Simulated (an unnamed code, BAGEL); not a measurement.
CH3GaS at 2 levels of theory: results, times and hardware

CH3GaS (SMILES [CH2]1[S][GaH]1) has 6 atoms, and is taken here as neutral and with spin multiplicity 3, which need not be its ground state. A run at the CCSD/def2-TZVP level (134 basis functions) took 2.6 min in the unnamed code, on 2 threads of an Arm Neoverse V2. Every run below took under five minutes.

Neighbour distances include: Ga–S 2.16 Å, Ga–C 1.93 Å, C–S 1.89 Å, Ga–H 1.53 Å. Single point, run with the unnamed code. Settings: def2-TZVP (134 functions); unrestricted. CCSD (15 frozen orbitals) took 2.6 min on 2 threads of an Arm Neoverse V2. Result: energy −2360.84109 hartree, correlation energy −0.56880 hartree.

Another geometry was used too. Neighbour distances include: Ga–S 2.17 Å, Ga–C 1.98 Å, C–S 2.01 Å, Ga–H 1.56 Å. Single point, computed with BAGEL 1.2.2. Settings: cc-pVDZ (74 functions); restricted open-shell; density fitting with qzvpp-jkfit. HF took 13 s on 1 thread of an Arm Neoverse V1. Result: energy −2360.14912 hartree, dipole 1.99 D.

The CCSD/def2-TZVP run was launched with:
    dft run in.yaml --threads 2 --pin off --events-out ev --progress --plain --max-ram 4352MiB

Each time is the wall time of a single run on a shared host, where other jobs can slow it. The times of the unnamed code are those of a development build of December 2026. Unless noted, its times include a search for a lower state from other starts. Results belong to these settings; their convergence is not shown here.
